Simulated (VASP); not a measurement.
The cost of calculations on LiCr4FeO8

The system is a crystal of composition LiCr4FeO8. A run at the r²SCAN level (14 atoms, 6×6×6 k mesh) finished in 29 min in VASP, with 1 MPI rank on an Intel Xeon.

Starting cell: 14 atoms, space group F-43m, edges of 5.852 Å, angles of 60°, 10.12 Å³ per atom. Relaxation of the atoms, run with VASP 6.6.1. Further output: populations. Settings: plane waves to 650 eV with PAW (Cr_pv, Fe, Li_sv, O); a 4×4×4 k mesh; spin-polarised. PBE+U (U = 3.7 eV on Cr, 4 eV on Fe) took 21 min with 1 MPI rank on an AMD EPYC (Zen 5). Result: gap 1.28 eV, net moment 17.00 μB.

Another cell: 14 atoms, space group F-43m, edges of 5.853 Å, angles of 60°, 10.13 Å³ per atom. Single point with forces and stress, computed with VASP 6.6.1. Settings: plane waves to 830 eV with PAW (Cr_pv, Fe, Li_sv, O); a 6×6×6 k mesh; no spin polarisation. r²SCAN took 29 min with 1 MPI rank on an Intel Xeon. Result: no gap, pressure −14.6 GPa, largest force 0.552 eV/Å.

The forces show that the atoms are well away from equilibrium. The time of r²SCAN includes a first step with PBE, which took 10 min.

Each step of the r²SCAN run was launched with:
    mpirun -np 1 vasp_std > vasp.out

Times are wall-clock times, each measured once on a host shared with other jobs, which makes it rough. Gaps are read on the k mesh, which can miss the band edges. Results belong to these settings; their convergence is not shown here.
